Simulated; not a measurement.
# What PBE and CCSD(T) cost for ZrO2

ZrO2 has 3 atoms, and is taken here with a charge of −1 and with spin multiplicity 2. A run at the CCSD(T)/def2-TZVPPD level (136 basis functions) finished in 21 s, on 4 threads of an Arm Neoverse N1, building on an earlier run. Every run below took under a minute.

Neighbour distances: Zr–O 1.82 Å. Single points, computed with an electronic-structure code. Settings: unrestricted; core potential; started from an earlier run. Each run used 4 threads of an Arm Neoverse N1.

| Method | Basis | Energy (hartree) | Correlation energy (hartree) | Wall time | Notes |
| --- | --- | --- | --- | --- | --- |
| PBE-D4 | def2-TZVPD (120 functions) | −197.55737 | – | 1.9 s | no search from other starts |
| r²SCAN-D4 | def2-TZVPD (120 functions) | −197.63330 | – | 4.7 s | no search from other starts |
| HF | def2-TZVPD (120 functions) | −196.38454 | – | 0.85 s | no search from other starts |
| PBE0-D4 | def2-TZVPD (120 functions) | −197.50219 | – | 4.0 s |  |
| r²SCANh-D4 | def2-TZVPD (120 functions) | −197.60072 | – | 5.0 s | no search from other starts |
| ωB97X-V | def2-TZVPD (120 functions) | −197.57782 | – | 7.5 s | no search from other starts |
| PBE-QIDH | def2-TZVPD (120 functions) | −197.40870 | – | 3.6 s | 2 frozen orbitals; no search from other starts |
| MP2 | def2-TZVPD (120 functions) | −197.21235 | −0.82781 | 1.2 s | 2 frozen orbitals; no search from other starts |
| RPA@PBE | def2-TZVPD (120 functions) | −197.51242 | −1.18961 | 3.1 s | 2 frozen orbitals; no search from other starts |
| CCSD(T) | def2-TZVPPD (136 functions) | −197.26374 | −0.87401 | 21 s | 2 frozen orbitals; no search from other starts |

No ratio to PBE-D4/def2-TZVPD is drawn for the higher levels, because of different settings or a start from an earlier run. The highest filled level lies above zero in at least one run, where the extra charge is then held only by the finite basis.

The CCSD(T)/def2-TZVPPD run was launched with `dft run in.yaml --threads 4 --pin off --events-out ev --progress --plain --max-ram 3916MiB`.

Times are wall-clock times, each measured once on a host shared with other jobs, which makes it rough. The program was a development build of December 2026, and later builds may differ in speed. Unless noted, its times include a search for a lower state from other starts. The results hold for the settings shown, and need not be converged.
